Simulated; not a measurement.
Timings for InAlSbHO: r²SCAN, CCSD(T) and more

InAlSbHO has 5 atoms, and is taken here as neutral and with spin multiplicity 3, which need not be its ground state. A run at the CCSD(T)/def2-SVP level (89 basis functions) finished in 50 s, on 1 thread of an Arm Neoverse V1. Every run below took under a minute.

Neighbour distances: Al–Sb 2.66 Å, In–O 2.05 Å, Al–O 1.70 Å, Al–H 1.59 Å. Single points, computed with an electronic-structure code. Settings: unrestricted; core potential. Hardware for each run: 1 thread of an Arm Neoverse V1.

Method   Basis                       Energy (hartree)  Correlation energy (hartree)  Wall time  Notes
MP2      def2-TZVPP (187 functions)  −746.88306        −0.87937                      35 s       14 frozen orbitals
CCSD(T)  def2-SVP (89 functions)     −746.24303        −0.43101                      50 s       14 frozen orbitals

No cost ratio is given, since the runs differ in settings.

Another geometry was used too. Neighbour distances: Al–Sb 2.60 Å, In–O 2.04 Å, Al–O 1.66 Å, Al–H 1.56 Å. Single point, computed with an electronic-structure code. Settings: def2-SVP (89 functions); unrestricted; no search from other starts; core potential. r²SCAN-D4 took 7.2 s on 1 thread of an Arm Neoverse V1. Result: energy −748.68546 hartree.

The CCSD(T)/def2-SVP run was launched with:
    dft run input.yaml --threads 1 --pin off --max-ram 2610MiB --events-out events.jsonl --progress --plain --runs-dir runs

Each time is the wall time of a single run on a shared host, where other jobs can slow it. The times of the program are those of a development build of December 2026. Unless noted, its times include a search for a lower state from other starts. The results hold for the settings shown, and need not be converged.
